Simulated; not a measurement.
# Timings for C4H5FSi: r²SCAN, CCSD(T) and more

C4H5FSi (SMILES FC1=[SiH]CC=C1) has 11 atoms, and is taken here as neutral and with spin multiplicity 1. A run at the CCSD(T)/def2-SVP level (113 basis functions) needed 32 s, on 2 threads of an AMD EPYC (Zen 3). Every run below took under a minute.

Neighbour distances include: Si–C 1.82 to 1.94 Å, C–F 1.33 Å, C–C 1.38 to 1.47 Å, Si–H 1.50 Å. Single points, computed with an electronic-structure code. Each one ran with 2 threads of an AMD EPYC (Zen 3).
- PBE0 (def2-SVPD, 167 functions; also forces): 13 s; energy −544.02081 hartree, HOMO–LUMO gap 3.64 eV, dipole 2.27 D
- MP2 (def2-TZVPP, 267 functions; 10 frozen orbitals): 24 s; energy −543.77217 hartree, correlation energy −1.01353 hartree
- CCSD(T) (def2-SVP, 113 functions; 10 frozen orbitals): 32 s; energy −543.25452 hartree, correlation energy −0.89353 hartree

No ratio to PBE0/def2-SVPD is drawn for MP2/def2-TZVPP or CCSD(T)/def2-SVP, since the runs differ in settings.

Another geometry was used too. Neighbour distances include: Si–C 1.78 to 1.90 Å, C–F 1.36 Å, C–C 1.34 to 1.50 Å, Si–H 1.44 Å. Single point, run with an electronic-structure code. Settings: def2-SVP (113 functions); no search from other starts. r²SCAN-D4 took 5.1 s on 2 threads of an AMD EPYC (Zen 3). Result: energy −544.23910 hartree.

The CCSD(T)/def2-SVP run was launched with `dft run input.yaml --threads 2 --pin off --max-ram 4350MiB --events-out events.jsonl --progress --plain --runs-dir runs`.

Each time is the wall time of a single run on a host shared with other jobs, which makes it rough. The program was a development build of December 2026, and later builds may differ in speed. Unless noted, its times include a search for a lower state from other starts. The results hold for the settings shown, and need not be converged.
